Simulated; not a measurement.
What HF and r²SCAN cost for C2H4AlSi

C2H4AlSi has 8 atoms, and is taken here as neutral and with spin multiplicity 2. A run at the r²SCAN-D4/def2-SVP level (84 basis functions) finished in 4.8 s, on 2 threads of an Intel Xeon at 2.5 GHz (Skylake/Cascade Lake). Every run below took under ten seconds.

Neighbour distances include: Al–Si 2.49 Å, Al–C 1.97 Å, C–C 1.21 Å, Si–H 1.50 Å. Single points, run with an electronic-structure code. Settings: unrestricted. Each one ran with 2 threads of an Intel Xeon at 2.5 GHz (Skylake/Cascade Lake).

Method     Basis                    Energy (hartree)  Wall time  Notes
r²SCAN-D4  def2-SVP (84 functions)  −610.02667        4.8 s      no search from other starts
HF         STO-3G (32 functions)    −601.56338        1.8 s

No cost ratio is given, since the runs differ in settings.

The r²SCAN-D4/def2-SVP run was launched with:
    dft run input.yaml --threads 2 --pin off --max-ram 4350MiB --events-out events.jsonl --progress --plain --runs-dir runs

Each time is the wall time of a single run on a shared host, where other jobs can slow it. The times of the program are those of a development build of December 2026. Unless noted, its times include a search for a lower state from other starts. Results belong to these settings; their convergence is not shown here.
